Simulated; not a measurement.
# The cost of calculations on C2H8NY

C2H8NY (SMILES [CH3][Y]([CH3])[NH2]) has 12 atoms, and is taken here as neutral and with spin multiplicity 1. A run at the CCSD(T)/def2-TZVPP level (261 basis functions) finished in 3.8 min, on 4 threads of an Arm Neoverse V1.

Neighbour distances: Y–N 2.13 Å, Y–C 2.36 Å, N–H 1.01 Å, C–H 1.10 Å. Single points, run with an electronic-structure code. Settings: core potential. Hardware for each run: 4 threads of an Arm Neoverse V1.

| Method | Basis | Energy (hartree) | Correlation energy (hartree) | HOMO–LUMO gap (eV) | Dipole (D) | Wall time | Notes |
| --- | --- | --- | --- | --- | --- | --- | --- |
| LDA | def2-TZVPP (261 functions) | −172.81755 | – | 2.66 | – | 1.4 s |  |
| revPBE-D4 | def2-TZVPP (261 functions) | −174.18349 | – | 2.75 | – | 2.4 s |  |
| B97M-V | def2-TZVPP (261 functions) | −174.17897 | – | 3.10 | – | 11 s |  |
| r²SCAN-D4 | def2-TZVPP (261 functions) | −174.10704 | – | 3.38 | 2.36 | 5.5 s | also forces |
| HSE06-D4 | def2-TZVPP (261 functions) | −173.98921 | – | 3.91 | – | 3.2 s |  |
| PBE0-D4 | def2-TZVPP (261 functions) | −173.99927 | – | 4.67 | – | 2.9 s |  |
| r²SCANh-D4 | def2-TZVPP (261 functions) | −174.08954 | – | 4.07 | – | 5.5 s |  |
| B2PLYP | def2-TZVPP (261 functions) | −173.96833 | – | – | – | 6.5 s | 3 frozen orbitals |
| MP2 | def2-QZVPP (492 functions) | −173.74893 | −0.93807 | – | – | 20 s | 3 frozen orbitals |
| RPA@PBE | def2-TZVPP (261 functions) | −174.14374 | −1.38997 | – | – | 7.5 s | 3 frozen orbitals |
| CCSD(T) | def2-TZVPP (261 functions) | −173.72614 | −0.92501 | – | – | 3.8 min | 3 frozen orbitals |

With matching settings and hardware, B2PLYP/def2-TZVPP took about 4.5 times as long as LDA/def2-TZVPP, RPA@PBE/def2-TZVPP about 5.2 times and CCSD(T)/def2-TZVPP about 160 times. No ratio to LDA/def2-TZVPP is drawn for r²SCAN-D4/def2-TZVPP or MP2/def2-QZVPP, since the runs differ in settings.

The CCSD(T)/def2-TZVPP run was launched with `dft run in.yaml --threads 4 --pin off --events-out ev --progress --plain --max-ram 10444MiB`.

Each time is the wall time of a single run on a host shared with other jobs, which makes it rough. The times of the program are those of a development build of December 2026. Unless noted, its times include a search for a lower state from other starts. Results belong to these settings; their convergence is not shown here.
